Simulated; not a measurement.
C3H6BN: results and run times by method

C3H6BN (SMILES BC1(C)C=N1) has 11 atoms, and is taken here as neutral and with spin multiplicity 1. A run at the CCSD(T)/def2-TZVPP level (239 basis functions) needed 8.7 min, on 2 threads of an Arm Neoverse V2. Every run below took under ten minutes.

Neighbour distances include: C–N 1.23 to 1.59 Å, C–C 1.48 to 1.51 Å, B–C 1.53 Å, C–H 1.08 to 1.09 Å. Single points, run with an electronic-structure code. Each one ran with 2 threads of an Arm Neoverse V2.

Method        Basis                       Energy (hartree)  Correlation energy (hartree)  HOMO–LUMO gap (eV)  Dipole (D)  Wall time  Notes
BLYP-D4       def2-TZVPP (239 functions)  −197.43460        –                             3.96                –           2.7 s
revPBE-D4     def2-TZVPP (239 functions)  −197.47403        –                             4.02                –           2.5 s
B97M-V        def2-TZVPP (239 functions)  −197.50981        –                             4.51                –           11 s
r²SCAN-D4     def2-TZVPP (239 functions)  −197.38138        –                             4.44                2.29        5.5 s      also forces
CAM-B3LYP-D4  def2-TZVPP (239 functions)  −197.39533        –                             8.51                –           3.7 s
HSE06-D4      def2-TZVPP (239 functions)  −197.24893        –                             5.34                –           3.5 s
PBE0-D4       def2-TZVPP (239 functions)  −197.26121        –                             6.12                –           3.2 s
PBE-QIDH      def2-TZVPP (239 functions)  −197.22205        –                             –                   –           7.0 s      5 frozen orbitals
MP2           def2-QZVPP (465 functions)  −197.05252        −0.84262                      –                   –           32 s       5 frozen orbitals
RPA@PBE       def2-TZVPP (239 functions)  −197.45795        −1.30408                      –                   –           7.0 s      5 frozen orbitals
CCSD(T)       def2-TZVPP (239 functions)  −197.06527        −0.86432                      –                   –           8.7 min    5 frozen orbitals

On like hardware and at like settings, PBE-QIDH/def2-TZVPP took about 2.6 times as long as BLYP-D4/def2-TZVPP, RPA@PBE/def2-TZVPP about 2.6 times and CCSD(T)/def2-TZVPP about 200 times. No ratio to BLYP-D4/def2-TZVPP is drawn for r²SCAN-D4/def2-TZVPP or MP2/def2-QZVPP, since the runs differ in settings.

The CCSD(T)/def2-TZVPP run was launched with:
    dft run in.yaml --threads 2 --pin off --events-out ev --progress --plain --max-ram 4352MiB

Each time is the wall time of a single run on a shared host, where other jobs can slow it. The times of the program are those of a development build of December 2026. Unless noted, its times include a search for a lower state from other starts. Results belong to these settings; their convergence is not shown here.
